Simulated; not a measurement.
# The cost of calculations on TiH5O4F

TiH5O4F has 11 atoms, and is taken here as neutral and with spin multiplicity 1. A geometry optimisation at the PBE0-D4/def2-SVP level (126 basis functions) finished in 35 s, on 4 threads of an Arm Neoverse V1.

Neighbour distances at the start: Ti–F 1.80 Å, Ti–O 1.76 to 1.80 Å, O–H 0.96 to 0.98 Å. No bond of normal length joins TiH3O3F and H2O, which come within 2.12 Å. Geometry optimisation, computed with an electronic-structure code. Settings: def2-SVP (126 functions). PBE0-D4 took 35 s on 4 threads of an Arm Neoverse V1. Result: energy −1252.42769 hartree, dipole 1.98 D.

Neighbour distances at the start: Ti–F 1.81 Å, Ti–O 1.76 to 1.77 Å, O–H 0.94 to 0.97 Å. No bond of normal length joins TiH3O3F and H2O, which come within 2.12 Å. Geometry optimisation, run with an electronic-structure code. Settings: def2-SVP (126 functions). HF took 72 s on 2 threads of an Arm Neoverse N1. Result: energy −1249.99966 hartree, dipole 2.16 D.

The PBE0-D4 run was launched with `dft run input.yaml --threads 4 --pin off --max-ram 5120MiB --backend cpu --events-out ev --progress --plain --runs-dir out`.

Times are wall-clock times, each measured once on a shared host, where other jobs can slow it. The times of the program are those of a development build of December 2026. Unless noted, its times include a search for a lower state from other starts. The results hold for the settings shown, and need not be converged.
